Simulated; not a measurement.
# How long does CCSD(T) take for SiNH3OF?

SiNH3OF (SMILES N[Si](O)F) has 7 atoms, and is taken here as neutral and with spin multiplicity 2. A run at the CCSD(T)/def2-TZVPP level (177 basis functions) needed 12 s, on one NVIDIA H100 GPU and 2 threads of an AMD EPYC 7R13 (Zen 3). Every run below took under a minute.

Neighbour distances include: Si–F 1.60 Å, Si–O 1.64 Å, Si–N 1.70 Å, O–H 0.96 Å. Single points, computed with an electronic-structure code. Settings: unrestricted.

| Method | Basis | Energy (hartree) | Correlation energy (hartree) | Dipole (D) | Wall time | Hardware | Notes |
| --- | --- | --- | --- | --- | --- | --- | --- |
| LDA | def2-TZVPP (177 functions) | −518.55293 | – | – | 2.1 s | 2 threads, AMD EPYC 7R13 (Zen 3) |  |
| revPBE-D4 | def2-TZVPP (177 functions) | −521.20825 | – | – | 3.2 s | 2 threads, AMD EPYC 7R13 (Zen 3) |  |
| B97M-V | def2-TZVPP (177 functions) | −521.18937 | – | – | 9.0 s | 2 threads, AMD EPYC 7R13 (Zen 3) |  |
| r²SCAN-D4 | def2-TZVPP (177 functions) | −521.20856 | – | 1.91 | 6.5 s | 2 threads, AMD EPYC 7R13 (Zen 3) | also forces |
| HSE06-D4 | def2-TZVPP (177 functions) | −520.96223 | – | – | 4.9 s | 2 threads, AMD EPYC 7R13 (Zen 3) |  |
| PBE0-D4 | def2-TZVPP (177 functions) | −520.97899 | – | – | 4.4 s | 2 threads, AMD EPYC 7R13 (Zen 3) |  |
| ωB97X-V | def2-TZVPP (177 functions) | −521.20722 | – | – | 10 s | 2 threads, AMD EPYC 7R13 (Zen 3) |  |
| B2PLYP | def2-TZVPP (177 functions) | −521.07686 | – | – | 9.0 s | 2 threads, AMD EPYC 7R13 (Zen 3) | 8 frozen orbitals |
| RPA@PBE | def2-TZVPP (177 functions) | −520.85915 | −1.24505 | – | 7.5 s | 2 threads, AMD EPYC 7R13 (Zen 3) | 8 frozen orbitals |
| CCSD(T) | def2-SVP (75 functions) | −519.90265 | −0.65191 | – | 9.5 s | 2 threads, AMD EPYC 7R13 (Zen 3) | 8 frozen orbitals |
| CCSD(T) | def2-TZVPP (177 functions) | −520.50908 | −0.84186 | – | 12 s | 1 × NVIDIA H100 + 2 threads, AMD EPYC 7R13 (Zen 3) | 8 frozen orbitals |

No ratio to LDA/def2-TZVPP is drawn for the higher levels, because of different hardware or settings or searches for a lower state. A busy host probably lengthened the run of CCSD(T)/def2-TZVPP.

The CCSD(T)/def2-TZVPP run was launched with `dft run in.yaml --threads 2 --pin off --events-out ev --progress --plain --max-ram 32768MiB --backend cuda --devices 0, --max-vram 18GiB`.

Each time is the wall time of a single run on a host shared with other jobs, which makes it rough. Other jobs may have used the GPU too. The times of the program are those of a development build of December 2026. Unless noted, its times include a search for a lower state from other starts. Results belong to these settings; their convergence is not shown here.
